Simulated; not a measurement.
# What r²SCAN and PBE0 cost for SiHTeO2F

SiHTeO2F (SMILES O[Si]1(F)O[Te]1) has 6 atoms, and is taken here as neutral and with spin multiplicity 3, which need not be its ground state. A run at the PBE0/def2-TZVPD level (231 basis functions) finished in 24 s, on 1 thread of an Arm Neoverse V2. Every run below took under a minute.

Neighbour distances include: Si–Te 2.42 Å, Te–O 2.18 Å, Si–F 1.60 Å, Si–O 1.63 Å. Single point, run with an electronic-structure code. Settings: def2-TZVPD (231 functions); unrestricted; core potential. PBE0 took 24 s on 1 thread of an Arm Neoverse V2. Result: energy −808.27480 hartree.

Another geometry was used too. Neighbour distances include: Si–Te 2.48 Å, Te–O 2.20 Å, Si–F 1.58 Å, Si–O 1.57 to 1.60 Å. Single point, computed with an electronic-structure code. Settings: def2-SVP (91 functions); unrestricted; no search from other starts; core potential. r²SCAN-D4 took 5.4 s on 1 thread of an Arm Neoverse V2. Result: energy −808.15886 hartree.

The PBE0/def2-TZVPD run was launched with `dft run input.yaml --threads 1 --pin off --max-ram 2610MiB --events-out events.jsonl --progress --plain --runs-dir runs`.

Each time is the wall time of a single run on a shared host, where other jobs can slow it. The program was a development build of December 2026, and later builds may differ in speed. Unless noted, its times include a search for a lower state from other starts. Results belong to these settings; their convergence is not shown here.
